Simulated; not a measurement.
# GaAlSi2H3Cl at 2 levels of theory: results, times and hardware

GaAlSi2H3Cl has 8 atoms, and is taken here as neutral and with spin multiplicity 1. A run at the r²SCAN-D4/def2-SVP level (119 basis functions) needed 2.8 s, on 2 threads of an Intel Xeon Platinum 8259CL (Cascade Lake). Every run below took under ten seconds.

Neighbour distances include: Ga–Si 2.87 Å, Ga–Al 2.79 Å, Al–Cl 2.03 Å, Si–Si 2.24 Å. No bond of normal length joins GaAlSi2H2Cl and H, which come within 2.03 Å. Single points, computed with an electronic-structure code. Each run used 2 threads of an Intel Xeon Platinum 8259CL (Cascade Lake).
- r²SCAN-D4 (def2-SVP, 119 functions; no search from other starts): 2.8 s; energy −3207.42009 hartree, HOMO–LUMO gap 0.85 eV
- HF (STO-3G, 57 functions): 6.9 s; energy −3167.14755 hartree

No ratio is drawn from the two times, since the runs differ in settings.

The r²SCAN-D4/def2-SVP run was launched with `dft run input.yaml --threads 2 --pin off --max-ram 4350MiB --events-out events.jsonl --progress --plain --runs-dir runs`.

Times are wall-clock times, each measured once on a shared host, where other jobs can slow it. The times of the program are those of a development build of December 2026. Unless noted, its times include a search for a lower state from other starts. The results hold for the settings shown, and need not be converged.
